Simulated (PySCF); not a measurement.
The cost of calculations on CeN3H8O

CeN3H8O has 13 atoms, and is taken here with a charge of +1 and with spin multiplicity 1. A run at the ωB97X level (126 basis functions) finished in 14 s in PySCF, on 2 threads of an Arm Neoverse V1, building on an earlier run. Every run below took under a minute.

Neighbour distances include: Ce–O 2.46 Å, Ce–N 2.14 Å, Ce–H 2.86 to 2.87 Å, O–H 0.97 Å. Single points with forces, computed with PySCF 2.14.0. Settings: Ce lcecp-2-SVP with ECP46, N def2-SVP, H def2-SVP, O def2-SVP (126 functions); density fitting; started from an earlier run. Hardware for each run: 2 threads of an Arm Neoverse V1.

Method  Energy (hartree)  HOMO–LUMO gap (eV)  Wall time
revPBE  −282.56772        4.25                13 s
ωB97X   −282.51439        10.48               14 s

No cost ratio is given, because of a start from an earlier run.

The ωB97X run was launched with:
    OMP_NUM_THREADS=2 python run.py

Times are wall-clock times, each measured once on a shared host, where other jobs can slow it. The results hold for the settings shown, and need not be converged.
